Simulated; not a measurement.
# How long does PBE0 take for C24H20B?

C24H20B (SMILES c1ccc([B-](c2ccccc2)(c2ccccc2)c2ccccc2)cc1) has 45 atoms, and is taken here with a charge of −1 and with spin multiplicity 3, which need not be its ground state. A run at the PBE0-D4/def2-TZVP level (895 basis functions) took 73 s, on one NVIDIA H100 GPU and 2 threads of an AMD EPYC 7R13 (Zen 3). Every run below took under five minutes.

Neighbour distances: C–C 1.40 to 1.42 Å, B–C 1.64 Å, C–H 1.10 Å. Single points, run with an electronic-structure code. Settings: unrestricted; no search from other starts; density fitting. Hardware for each run: one NVIDIA H100 GPU and 2 threads of an AMD EPYC 7R13 (Zen 3).
- PBE-D4 (def2-TZVP, 895 functions; started from an earlier run): 54 s; energy −950.53480 hartree
- wPBEh (def2-mTZVPP, 575 functions): 39 s; energy −950.59582 hartree
- PBE0-D4 (def2-TZVP, 895 functions): 73 s; energy −950.61329 hartree

No ratio to PBE-D4/def2-TZVP is drawn for PBE0-D4/def2-TZVP, since the runs differ in settings. The highest filled level lies above zero in at least one run, where the extra charge is then held only by the finite basis.

The PBE0-D4/def2-TZVP run was launched with `dft run in.yaml --threads 2 --pin off --events-out ev --progress --plain --max-ram 22528MiB --backend cuda --devices 0, --max-vram 18GiB`.

Times are wall-clock times, each measured once on a shared host, where other jobs can slow it. Other jobs may have used the GPU too. The program was a development build of December 2026, and later builds may differ in speed. Results belong to these settings; their convergence is not shown here.
